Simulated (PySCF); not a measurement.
# How long does B3LYP take for CH5ClF2Si2?

CH5ClF2Si2 (SMILES F[SiH](F)C([SiH3])Cl) has 11 atoms, and is taken here as neutral and with spin multiplicity 1. An NMR calculation at the B3LYP/pcSseg-1 level (148 basis functions) took 13 s in PySCF, on 1 thread of an Arm Neoverse V2. Every run below took under a minute.

Neighbour distances include: Si–F 1.61 to 1.62 Å, C–Cl 1.81 Å, Si–C 1.86 to 1.90 Å, Si–H 1.48 to 1.49 Å. NMR calculations, computed with PySCF 2.14.0 (with in-house routines). Settings: pcSseg-1 (148 functions); density fitting.

| Method | Mean C shielding (ppm) | Mean H shielding (ppm) | HOMO–LUMO gap (eV) | Wall time | Hardware |
| --- | --- | --- | --- | --- | --- |
| LDA | 149.4 | 26.61 | 5.49 | 12 s | 1 thread, Arm Neoverse V2 |
| PBE | 151.2 | 27.16 | 5.59 | 16 s | 1 thread, Arm Neoverse V2 |
| B3LYP | 151.0 | 27.52 | 7.51 | 13 s | 1 thread, Arm Neoverse V2 |
| PBE0 | 158.3 | 27.32 | 7.97 | 13 s | 1 thread, Arm Neoverse V1 |

At the same numerical settings on the same kind of machine, B3LYP took about 0.81 times as long as PBE. A ratio under one can come from fewer iterations or a quieter host. No ratio to PBE is drawn for PBE0, since the runs differ in hardware.

Times are wall-clock times, each measured once on a host shared with other jobs, which makes it rough. Results belong to these settings; their convergence is not shown here.
